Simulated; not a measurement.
# C6H15In: results and run times by method

C6H15In has 22 atoms, and is taken here as neutral and with spin multiplicity 1. A run at the CCSD(T)/def2-TZVPP level finished in 23 s, on one NVIDIA H100 GPU and 4 threads of an AMD EPYC 7R13 (Zen 3). Every run below took under a minute.

Neighbour distances: In–C 2.19 Å, C–C 1.52 Å, C–H 1.10 Å. Single points, computed with an electronic-structure code. Settings: def2-TZVPP; core potential. Hardware for each run: one NVIDIA H100 GPU and 4 threads of an AMD EPYC 7R13 (Zen 3).

| Method | Energy (hartree) | Wall time | Notes |
| --- | --- | --- | --- |
| PBE-D4 | −427.53389 | 5.1 s | also forces |
| r²SCAN-D4 | −427.78451 | 5.1 s | also forces |
| B3LYP-D4 | −427.97492 | 5.0 s | also forces |
| PBE0-D4 | −427.57841 | 3.1 s | also forces |
| ωB97M-V | −427.65925 | 4.7 s | also forces |
| PBE-QIDH | −427.33115 | 5.4 s |  |
| MP2 | −426.56856 | 3.5 s |  |
| CCSD(T) | −426.68991 | 23 s |  |

No ratio to PBE-D4 is drawn for the higher levels, because of different settings or a GPU on a shared host.

Each time is the wall time of a single run on a shared host, where other jobs can slow it. Other jobs may have used the GPU too. The program was a development build of December 2026, and later builds may differ in speed. Unless noted, its times include a search for a lower state from other starts. Results belong to these settings; their convergence is not shown here.
